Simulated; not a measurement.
# B17HO27 at 3 levels of theory: results, times and hardware

The system is a supercell of composition B17HO27 with a charge of −1 per cell. A run at the HSE06 level (45 atoms, 1×1×1 shifted k mesh) took 78 s, on 8 threads of an Arm Neoverse V2, building on an earlier run. Every run below took under five minutes.

Cell: 45 atoms, edges of 7.531, 7.531 and 8.366 Å, angles of 90°, 90° and 120°, 9.13 Å³ per atom. Single points with forces, computed with an electronic-structure code. Settings: a 1×1×1 shifted k mesh; spin-polarised; total moment held. Each run used 8 threads of an Arm Neoverse V2.

| Method | Basis | Gap (eV) | Largest force (eV/Å) | Net moment (μB) | Wall time | Notes |
| --- | --- | --- | --- | --- | --- | --- |
| LDA | PAW (an earlier set), 420 eV | 0.40 | 0.389 | 1.00 | 5.4 s |  |
| r²SCAN | PAW (an earlier set), 500 eV | 1.03 | 0.974 | 1.00 | 12 s |  |
| HSE06 | PAW (an earlier set), 420 eV | 2.37 | 1.593 | 1.00 | 78 s | started from an earlier run; also populations, field gradients and analysis of states |

No ratio to LDA is drawn for r²SCAN or HSE06, since the runs differ in settings. The gap is 1.97 eV wider with HSE06 than with LDA.

The HSE06 run was launched with `dft run input.yaml --threads 8 --pin off --max-ram 19783MiB --backend cpu --events-out ev --progress --plain --runs-dir out`.

Times are wall-clock times, each measured once on a host shared with other jobs, which makes it rough. The program was a development build of December 2026, and later builds may differ in speed. With spin, its times can include a search for a lower state. Gaps lie between the cell's highest filled and lowest empty level on the k mesh. The 1×1×1 mesh is coarse, and a denser one would cost more. Results belong to these settings; their convergence is not shown here.
